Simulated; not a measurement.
# What r²SCAN and CCSD(T) cost for C2H8O2Sn

C2H8O2Sn (SMILES C[O][Sn-]([CH3])[OH2+]) has 13 atoms, and is taken here as neutral and with spin multiplicity 1. A run at the CCSD(T)/def2-SVP level (122 basis functions) needed 26 s, on 2 threads of an Arm Neoverse V2.

Neighbour distances include: Sn–O 2.12 to 2.41 Å, Sn–C 2.24 Å, C–O 1.40 Å, O–H 0.97 to 1.01 Å. Single points, computed with an electronic-structure code. Settings: core potential. Hardware for each run: 2 threads of an Arm Neoverse V2.

| Method | Basis | Energy (hartree) | Correlation energy (hartree) | Wall time | Notes |
| --- | --- | --- | --- | --- | --- |
| MP2 | def2-TZVPP (286 functions) | −444.75348 | −1.18311 | 8.1 s | 8 frozen orbitals |
| CCSD(T) | def2-SVP (122 functions) | −444.14729 | −0.86006 | 26 s | 8 frozen orbitals |

No ratio is drawn from the two times, since the runs differ in settings.

Another geometry was used too. Neighbour distances include: Sn–O 2.13 to 2.51 Å, Sn–C 2.29 Å, C–O 1.39 Å, O–H 0.96 to 0.97 Å. Single point, computed with an electronic-structure code. Settings: def2-SVP (122 functions); no search from other starts; core potential. r²SCAN-D4 took 2.0 s on 2 threads of an Arm Neoverse V2. Result: energy −445.55208 hartree.

The CCSD(T)/def2-SVP run was launched with `dft run input.yaml --threads 2 --pin off --max-ram 4350MiB --events-out events.jsonl --progress --plain --runs-dir runs`.

Each time is the wall time of a single run on a host shared with other jobs, which makes it rough. The times of the program are those of a development build of December 2026. Unless noted, its times include a search for a lower state from other starts. Results belong to these settings; their convergence is not shown here.
